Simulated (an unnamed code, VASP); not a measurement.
# The cost of calculations on Zr2CH

The system is a crystal of composition Zr2CH. A run at the r²SCAN level (4 atoms, 5×5×3 k mesh) took 2.7 min in VASP, with 1 MPI rank on an AMD EPYC (Zen 5).

Starting cell: 4 atoms, space group P3m1, edges of 3.342, 3.342 and 5.465 Å, angles of 90°, 90° and 120°, 13.21 Å³ per atom. Relaxations of cell and atoms, run with VASP 6.6.1. Settings: plane waves to 600 eV with PAW (C, H, Zr_sv); an 8×8×4 k mesh; no spin polarisation. Hardware for each run: 1 MPI rank on an AMD EPYC (Zen 3).
- LDA: 4.2 min; relaxed volume 12.72 Å³/atom, no gap
- PBEsol-D3(BJ): 7.1 min; relaxed volume 12.58 Å³/atom, no gap

No ratio is drawn from the two times, because of possibly different numbers of steps.

The starting cell is the same as at the start above. Relaxation of cell and atoms, computed with the unnamed code. Settings: plane waves to 420 eV with PAW; an 18×18×8 k mesh; no spin polarisation; PBE. Result: relaxed volume 13.30 Å³/atom, no gap.

Another cell: 4 atoms, edges of 3.342, 3.342 and 5.465 Å, angles of 90°, 90° and 120°, 13.21 Å³ per atom. Single point with forces and stress, run with VASP 6.6.1. Settings: plane waves to 660 eV with PAW (C, H, Zr_sv); a 5×5×3 k mesh; no spin polarisation. r²SCAN took 2.7 min with 1 MPI rank on an AMD EPYC (Zen 5). Result: no gap, pressure 1.0 GPa, largest force 0.635 eV/Å.

The forces show that the atoms are well away from equilibrium. The time of r²SCAN includes a first step with PBE, which took 37 s.

Each step of the r²SCAN run was launched with `mpirun -np 1 vasp_std > vasp.out`.

Each time is the wall time of a single run on a host shared with other jobs, which makes it rough. The results hold for the settings shown, and need not be converged.
